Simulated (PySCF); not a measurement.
# The cost of calculations on C6H10N2

C6H10N2 (SMILES CC(C)c1cn[nH]c1) has 18 atoms, and is taken here as neutral and with spin multiplicity 1. A TDDFT calculation at the PBE0/def2-SVPD level (240 basis functions) needed 40 s in PySCF, on 1 thread of an Arm Neoverse V2.

Neighbour distances include: N–N 1.33 Å, C–N 1.32 to 1.35 Å, C–C 1.38 to 1.53 Å, N–H 1.01 Å. TDDFT calculations with polarisability and fields on a grid, computed with PySCF 2.14.0 (with in-house routines). Settings: def2-SVPD (240 functions); density fitting. Each one ran with 1 thread of an Arm Neoverse V2.
- KT2 (1 singlet and 5 triplets): 48 s; lowest singlet excitation 5.91 eV, HOMO–LUMO gap 5.39 eV
- PBE0 (6 singlets and 2 triplets): 40 s; lowest singlet excitation 6.48 eV, HOMO–LUMO gap 7.42 eV

No ratio is drawn from the two times, since the runs differ in settings.

Times are wall-clock times, each measured once on a host shared with other jobs, which makes it rough. Results belong to these settings; their convergence is not shown here.
